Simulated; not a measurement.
# The cost of calculations on C10H14Si

C10H14Si (SMILES C[Si]1(c2ccccc2)CCC1) has 25 atoms, and is taken here as neutral and with spin multiplicity 1. A geometry optimisation at the B3LYP/def2-TZVP level (431 basis functions) took 2.6 min, on 8 threads of an Intel Xeon Platinum 8259CL (Cascade Lake). Every run below took under five minutes.

Neighbour distances at the start: Si–C 1.82 to 1.88 Å, C–C 1.39 to 1.56 Å, C–H 1.09 to 1.10 Å. Geometry optimisations, computed with an electronic-structure code.

| Method | Basis | Energy (hartree) | Dipole (D) | Wall time | Hardware |
| --- | --- | --- | --- | --- | --- |
| PBE | def2-TZVP (431 functions) | −678.46040 | 0.32 | 81 s | 8 threads, Intel Xeon Platinum 8259CL (Cascade Lake) |
| r²SCAN | def2-TZVP (431 functions) | −678.88002 | 0.34 | 3.9 min | 8 threads, Arm Neoverse N1 |
| HF | def2-SVP (228 functions) | −675.39710 | 0.59 | 91 s | 8 threads, Arm Neoverse N1 |
| B3LYP | def2-TZVP (431 functions) | −679.16961 | 0.38 | 2.6 min | 8 threads, Intel Xeon Platinum 8259CL (Cascade Lake) |
| PBE0 | def2-TZVP (431 functions) | −678.54473 | 0.36 | 4.1 min | 8 threads, Arm Neoverse N1 |

No ratio to PBE/def2-TZVP is drawn for r²SCAN/def2-TZVP, B3LYP/def2-TZVP or PBE0/def2-TZVP, because of different hardware or possibly different numbers of steps.

The B3LYP/def2-TZVP run was launched with `dft run input.yaml --threads 8 --pin off --max-ram 10240MiB --backend cpu --events-out ev --progress --plain --runs-dir out`.

Times are wall-clock times, each measured once on a shared host, where other jobs can slow it. The times of the program are those of a development build of December 2026. Unless noted, its times include a search for a lower state from other starts. The results hold for the settings shown, and need not be converged.
